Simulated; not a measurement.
How long does MP2 take for GeH3SOI?

GeH3SOI has 7 atoms, and is taken here as neutral and with spin multiplicity 1. A run at the MP2/def2-TZVP level (184 basis functions) finished in 25 s, on 1 thread of an Intel Xeon at 2.7 GHz. Every run below took under a minute.

Neighbour distances include: Ge–I 2.95 Å, O–I 1.93 Å, Ge–S 2.30 Å, Ge–H 1.63 Å. Single points, computed with an electronic-structure code. Settings: core potential. Hardware for each run: 1 thread of an Intel Xeon at 2.7 GHz.

Method            Basis                       Energy (hartree)  Correlation energy (hartree)  Wall time  Notes
B97M-V            def2-TZVPD (226 functions)  −2849.42722       –                             34 s
B3LYP-D3(BJ)-ATM  def2-TZVPD (226 functions)  −2850.13396       –                             18 s
MP2               def2-TZVP (184 functions)   −2847.32749       −1.16184                      25 s       19 frozen orbitals

On like hardware and at like settings, B3LYP-D3(BJ)-ATM/def2-TZVPD took about 0.53 times as long as B97M-V/def2-TZVPD. A ratio under one can come from fewer iterations or a quieter host. No ratio to B97M-V/def2-TZVPD is drawn for MP2/def2-TZVP, since the runs differ in settings.

The MP2/def2-TZVP run was launched with:
    dft run input.yaml --threads 1 --pin off --max-ram 2610MiB --events-out events.jsonl --progress --plain --runs-dir runs

Times are wall-clock times, each measured once on a host shared with other jobs, which makes it rough. The times of the program are those of a development build of December 2026. Unless noted, its times include a search for a lower state from other starts. The results hold for the settings shown, and need not be converged.
